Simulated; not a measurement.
# C7H17B at 12 levels of theory: results, times and hardware

C7H17B has 25 atoms, and is taken here as neutral and with spin multiplicity 1. A run at the CCSD(T)/def2-TZVPP level (486 basis functions) needed 36 s, on one NVIDIA H100 GPU and 4 threads of an AMD EPYC 7R13 (Zen 3). Every run below took under a minute.

Neighbour distances: C–C 1.33 to 1.49 Å, B–C 1.57 Å, C–H 1.08 to 1.10 Å. No bond of normal length joins C3H9B and C4H8, which come within 2.59 Å. The geometry need not be a minimum. Single points, computed with an electronic-structure code.

| Method | Basis | Energy (hartree) | Correlation energy (hartree) | HOMO–LUMO gap (eV) | Wall time | Hardware | Notes |
| --- | --- | --- | --- | --- | --- | --- | --- |
| BLYP-D4 | def2-TZVPP (486 functions) | −301.79208 | – | – | 4.8 s | 1 × NVIDIA H100 + 4 threads, AMD EPYC 7R13 (Zen 3) |  |
| PBE-D4 | def2-TZVPP (486 functions) | −301.50665 | – | – | 5.0 s | 1 × NVIDIA H100 + 4 threads, AMD EPYC 7R13 (Zen 3) |  |
| B97M-V | def2-TZVPP (486 functions) | −301.96901 | – | – | 6.0 s | 1 × NVIDIA H100 + 4 threads, AMD EPYC 7R13 (Zen 3) |  |
| r²SCAN-D4 | def2-TZVPP (486 functions) | −301.74905 | – | – | 4.3 s | 1 × NVIDIA H100 + 4 threads, AMD EPYC 7R13 (Zen 3) |  |
| HF | STO-3G (57 functions) | −296.09973 | – | – | 0.40 s | 4 threads, AMD EPYC 7R13 (Zen 3) |  |
| B3LYP-D4 | def2-TZVPP (486 functions) | −301.99737 | – | – | 5.5 s | 1 × NVIDIA H100 + 4 threads, AMD EPYC 7R13 (Zen 3) |  |
| PBE0-D4 | def2-TZVPP (486 functions) | −301.56772 | – | 7.17 | 7.5 s | 1 × NVIDIA H100 + 4 threads, AMD EPYC 7R13 (Zen 3) |  |
| ωB97M-V | def2-TZVPP (486 functions) | −301.75475 | – | – | 7.0 s | 1 × NVIDIA H100 + 4 threads, AMD EPYC 7R13 (Zen 3) |  |
| PBE-QIDH | def2-TZVPP (486 functions) | −301.51127 | – | – | 6.5 s | 1 × NVIDIA H100 + 4 threads, AMD EPYC 7R13 (Zen 3) | 8 frozen orbitals |
| MP2 | def2-QZVPP (966 functions) | −301.19927 | −1.41713 | – | 8.0 s | 1 × NVIDIA H100 + 4 threads, AMD EPYC 7R13 (Zen 3) | 8 frozen orbitals |
| RPA@PBE | def2-TZVPP (486 functions) | −301.97680 | −2.28245 | – | 5.5 s | 1 × NVIDIA H100 + 4 threads, AMD EPYC 7R13 (Zen 3) | 8 frozen orbitals |
| CCSD(T) | def2-TZVPP (486 functions) | −301.25191 | −1.48402 | – | 36 s | 1 × NVIDIA H100 + 4 threads, AMD EPYC 7R13 (Zen 3) | 8 frozen orbitals |

No ratio to PBE-D4/def2-TZVPP is drawn for the higher levels, because of different settings or a GPU on a shared host.

The CCSD(T)/def2-TZVPP run was launched with `dft run in.yaml --threads 4 --pin off --events-out ev --progress --plain --max-ram 66560MiB --backend cuda --devices 0, --max-vram 37GiB`.

Times are wall-clock times, each measured once on a host shared with other jobs, which makes it rough. Other jobs may have used the GPU too. The program was a development build of December 2026, and later builds may differ in speed. Unless noted, its times include a search for a lower state from other starts. The results hold for the settings shown, and need not be converged.
